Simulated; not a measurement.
The cost of calculations on C2H6FO

C2H6FO (SMILES CC([OH2+])F) has 10 atoms, and is taken here with a charge of +1 and with spin multiplicity 3, which need not be its ground state. A run at the PBE0/def2-TZVPD level (208 basis functions) finished in 10 s, on 2 threads of an Intel Xeon Platinum 8488C (Sapphire Rapids). Every run below took under a minute.

Neighbour distances include: C–F 1.32 Å, C–O 1.54 Å, C–C 1.48 Å, O–H 0.98 Å. Single point, computed with an electronic-structure code. Settings: def2-TZVPD (208 functions); unrestricted. PBE0 took 10 s on 2 threads of an Intel Xeon Platinum 8488C (Sapphire Rapids). Result: energy −254.10034 hartree.

Another geometry was used too. Neighbour distances include: C–F 1.34 Å, C–O 1.50 Å, C–C 1.50 Å, O–H 0.99 Å. Single point, computed with an electronic-structure code. Settings: def2-SVP (86 functions); unrestricted; no search from other starts. r²SCAN-D4 took 2.5 s on 2 threads of an Intel Xeon Platinum 8488C (Sapphire Rapids). Result: energy −253.93252 hartree.

The PBE0/def2-TZVPD run was launched with:
    dft run input.yaml --threads 2 --pin off --max-ram 4350MiB --events-out events.jsonl --progress --plain --runs-dir runs

Times are wall-clock times, each measured once on a shared host, where other jobs can slow it. The times of the program are those of a development build of December 2026. Unless noted, its times include a search for a lower state from other starts. The results hold for the settings shown, and need not be converged.
